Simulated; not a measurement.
# What HF and r²SCAN cost for CHBFO

CHBFO (SMILES O[C]=BF) has 5 atoms, and is taken here as neutral and with spin multiplicity 2. A run at the r²SCAN-D4/def2-SVP level (61 basis functions) needed 6.9 s, on 1 thread of an AMD EPYC (Zen 3).

Neighbour distances: C–O 1.31 Å, B–F 1.31 Å, B–C 1.35 Å, O–H 0.97 Å. Single points, computed with an electronic-structure code. Settings: unrestricted. Each one ran with 1 thread of an AMD EPYC (Zen 3).
- r²SCAN-D4 (def2-SVP, 61 functions; no search from other starts): 6.9 s; energy −238.23871 hartree
- HF (STO-3G, 21 functions): 1.9 s; energy −234.13084 hartree

No ratio is drawn from the two times, since the runs differ in settings. A busy host probably lengthened the run of r²SCAN-D4/def2-SVP.

The r²SCAN-D4/def2-SVP run was launched with `dft run input.yaml --threads 1 --pin off --max-ram 2610MiB --events-out events.jsonl --progress --plain --runs-dir runs`.

Each time is the wall time of a single run on a host shared with other jobs, which makes it rough. The times of the program are those of a development build of December 2026. Unless noted, its times include a search for a lower state from other starts. The results hold for the settings shown, and need not be converged.
